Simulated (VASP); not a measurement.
What PBE and r²SCAN cost for ThIr

The system is a crystal of composition ThIr. A run at the r²SCAN level (2 atoms, 10×10×10 k mesh) finished in 3.1 min in VASP, with 1 MPI rank on an Intel Xeon.

Cell: 2 atoms, space group Pm-3m, edges of 3.577 Å, angles of 90°, 22.89 Å³ per atom. Single points, computed with VASP 6.6.1. Settings: no spin polarisation. Hardware for each run: 1 MPI rank on an Intel Xeon.

Method  Basis                 k mesh    Gap (eV)  Pressure (GPa)  Wall time  Notes
PBE     PAW (Ir, Th), 500 eV  6×6×6     none      0.1             16 s       also fields on a grid
PBEsol  PAW (Ir, Th), 500 eV  10×10×10  none      −5.1            29 s
r²SCAN  PAW (Ir, Th), 800 eV  10×10×10  none      −0.6            3.1 min

No ratio to PBE is drawn for r²SCAN, since the runs differ in settings. The time of r²SCAN includes a first step with PBE, which took 47 s.

Each step of the r²SCAN run was launched with:
    mpirun -np 1 vasp_std > vasp.out

Times are wall-clock times, each measured once on a host shared with other jobs, which makes it rough. Results belong to these settings; their convergence is not shown here.
